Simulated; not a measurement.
What r²SCAN and BCCD(T) cost for C2H3FO

C2H3FO (SMILES OC=CF) has 7 atoms, and is taken here as neutral and with spin multiplicity 3, which need not be its ground state. A run at the BCCD(T)/6-31++G** level (90 basis functions) finished in 86 s, on 2 threads of an Arm Neoverse V1.

Neighbour distances include: C–F 1.35 Å, C–O 1.35 Å, C–C 1.32 Å, O–H 0.97 Å. Single point, run with an electronic-structure code. Settings: def2-SVP (71 functions); unrestricted; no search from other starts. r²SCAN-D4 took 1.4 s on 2 threads of an Intel Xeon Platinum 8375C (Ice Lake). Result: energy −252.56228 hartree.

Another geometry was used too. Neighbour distances include: C–F 1.30 Å, C–O 1.29 Å, C–C 1.27 Å, O–H 0.93 Å. The geometry need not be a minimum. Single point, computed with an electronic-structure code. Settings: 6-31++G** (90 functions); unrestricted; no search from other starts. BCCD(T) (4 frozen orbitals) took 86 s on 2 threads of an Arm Neoverse V1. Result: energy −252.21435 hartree, correlation energy −0.62865 hartree.

The BCCD(T)/6-31++G** run was launched with:
    dft run in.yaml --threads 2 --pin off --events-out ev --progress --plain --max-ram 4352MiB

Each time is the wall time of a single run on a host shared with other jobs, which makes it rough. The program was a development build of December 2026, and later builds may differ in speed. Results belong to these settings; their convergence is not shown here.
